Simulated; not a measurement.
# What PBE and CCSD(T) cost for CH5MgN

CH5MgN (SMILES C[NH][MgH]) has 8 atoms, and is taken here as neutral and with spin multiplicity 1. A run at the CCSD(T)/def2-TZVPP level (164 basis functions) needed 34 s, on 2 threads of an Arm Neoverse V1.

Neighbour distances include: Mg–N 1.89 Å, C–N 1.45 Å, Mg–H 1.70 Å, N–H 1.01 Å. Single points, run with an electronic-structure code. Settings: def2-TZVPP (164 functions). Each one ran with 2 threads of an Arm Neoverse V1.
- PBE-D4: 1.4 s; energy −295.71648 hartree
- r²SCAN-D4: 3.2 s; energy −295.88072 hartree
- B3LYP-D4: 1.9 s; energy −296.00361 hartree
- PBE0-D4: 2.0 s; energy −295.74573 hartree, HOMO–LUMO gap 5.27 eV
- ωB97M-V: 7.0 s; energy −295.90232 hartree
- CCSD(T) (3 frozen orbitals): 34 s; energy −295.51080 hartree, correlation energy −0.65376 hartree

With matching settings and hardware, r²SCAN-D4 took about 2.2 times as long as PBE-D4, ωB97M-V about 4.8 times and CCSD(T) about 23 times.

The CCSD(T) run was launched with `dft run in.yaml --threads 2 --pin off --events-out ev --progress --plain --max-ram 4352MiB`.

Times are wall-clock times, each measured once on a shared host, where other jobs can slow it. The program was a development build of December 2026, and later builds may differ in speed. Unless noted, its times include a search for a lower state from other starts. Results belong to these settings; their convergence is not shown here.
